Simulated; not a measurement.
# Timings for SnSiH5O2F: LDA, CCSD(T) and more

SnSiH5O2F (SMILES [OH][SnH]([F])[O][SiH3]) has 10 atoms, and is taken here as neutral and with spin multiplicity 1. A run at the CCSD(T)/def2-TZVPP level (255 basis functions) took 5.7 min, on 4 threads of an Arm Neoverse V1. Every run below took under ten minutes.

Neighbour distances include: Sn–F 1.91 Å, Sn–O 1.93 to 1.94 Å, Si–O 1.64 Å, Sn–H 1.68 Å. Single points, run with an electronic-structure code. Settings: core potential. Each run used 4 threads of an Arm Neoverse V1.

| Method | Basis | Energy (hartree) | Correlation energy (hartree) | HOMO–LUMO gap (eV) | Dipole (D) | Wall time | Notes |
| --- | --- | --- | --- | --- | --- | --- | --- |
| LDA | def2-TZVPP (255 functions) | −754.07609 | – | 4.70 | – | 1.4 s |  |
| BLYP-D4 | def2-TZVPP (255 functions) | −757.24354 | – | 4.83 | – | 2.5 s |  |
| B97M-V | def2-TZVPP (255 functions) | −757.16735 | – | 5.54 | – | 11 s |  |
| r²SCAN-D4 | def2-TZVPP (255 functions) | −757.26181 | – | 5.56 | 1.20 | 6.0 s | also forces |
| HSE06-D4 | def2-TZVPP (255 functions) | −756.92588 | – | 6.59 | – | 4.1 s |  |
| PBE0-D4 | def2-TZVPP (255 functions) | −756.94552 | – | 7.37 | – | 3.8 s |  |
| r²SCANh-D4 | def2-TZVPP (255 functions) | −757.23242 | – | 6.46 | – | 6.5 s |  |
| B2PLYP | def2-TZVPP (255 functions) | −756.84340 | – | – | – | 6.5 s | 12 frozen orbitals |
| MP2 | def2-QZVPP (473 functions) | −756.08935 | −1.46561 | – | – | 24 s | 12 frozen orbitals |
| RPA@PBE | def2-TZVPP (255 functions) | −756.31938 | −1.80823 | – | – | 7.5 s | 12 frozen orbitals |
| CCSD(T) | def2-TZVPP (255 functions) | −755.83123 | −1.23320 | – | – | 5.7 min | 12 frozen orbitals |

At the same numerical settings on the same kind of machine, B2PLYP/def2-TZVPP took about 4.7 times as long as LDA/def2-TZVPP, RPA@PBE/def2-TZVPP about 5.4 times and CCSD(T)/def2-TZVPP about 250 times. No ratio to LDA/def2-TZVPP is drawn for r²SCAN-D4/def2-TZVPP or MP2/def2-QZVPP, since the runs differ in settings.

The CCSD(T)/def2-TZVPP run was launched with `dft run in.yaml --threads 4 --pin off --events-out ev --progress --plain --max-ram 10444MiB`.

Times are wall-clock times, each measured once on a shared host, where other jobs can slow it. The program was a development build of December 2026, and later builds may differ in speed. Unless noted, its times include a search for a lower state from other starts. Results belong to these settings; their convergence is not shown here.
